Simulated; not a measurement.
# SiN2H4BrCl at 2 levels of theory: results, times and hardware

SiN2H4BrCl has 9 atoms, and is taken here as neutral and with spin multiplicity 3, which need not be its ground state. A run at the r²SCAN-D4/def2-SVP level (116 basis functions) finished in 17 s, on 2 threads of an Intel Xeon at 2.5 GHz (Skylake/Cascade Lake).

Neighbour distances: Si–Cl 2.05 Å, Si–N 1.72 to 1.75 Å, N–H 1.01 Å. No bond of normal length joins Br and SiN2H4Cl, which come within 2.69 Å. Single points, run with an electronic-structure code. Settings: unrestricted. Hardware for each run: 2 threads of an Intel Xeon at 2.5 GHz (Skylake/Cascade Lake).
- r²SCAN-D4 (def2-SVP, 116 functions; no search from other starts): 17 s; energy −3435.05117 hartree
- HF (STO-3G, 50 functions): 11 s; energy −3394.67426 hartree

No cost ratio is given, since the runs differ in settings. A busy host probably lengthened the run of HF/STO-3G.

The r²SCAN-D4/def2-SVP run was launched with `dft run input.yaml --threads 2 --pin off --max-ram 4350MiB --events-out events.jsonl --progress --plain --runs-dir runs`.

Times are wall-clock times, each measured once on a host shared with other jobs, which makes it rough. The times of the program are those of a development build of December 2026. Unless noted, its times include a search for a lower state from other starts. The results hold for the settings shown, and need not be converged.
